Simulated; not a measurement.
# C12H10O2S at 2 levels of theory: results, times and hardware

C12H10O2S has 25 atoms, and is taken here with a charge of +1 and with spin multiplicity 2. A run at the PBE0-D4/def2-SVP level (264 basis functions) took 39 s, on 4 threads of an Arm Neoverse V1.

Neighbour distances: S–O 1.47 Å, C–S 1.80 Å, C–C 1.40 Å, C–H 1.09 Å. Single points, computed with an electronic-structure code. Settings: def2-SVP (264 functions); unrestricted; no search from other starts. Each run used 4 threads of an Arm Neoverse V1.

| Method | Energy (hartree) | Wall time | Notes |
| --- | --- | --- | --- |
| PBE-D4 | −1010.10895 | 16 s | started from an earlier run |
| PBE0-D4 | −1010.15358 | 39 s |  |

No ratio is drawn from the two times, since the runs differ in settings.

The PBE0-D4 run was launched with `dft run in.yaml --threads 4 --pin off --events-out ev --progress --plain --max-ram 6963MiB`.

Each time is the wall time of a single run on a host shared with other jobs, which makes it rough. The times of the program are those of a development build of December 2026. Results belong to these settings; their convergence is not shown here.
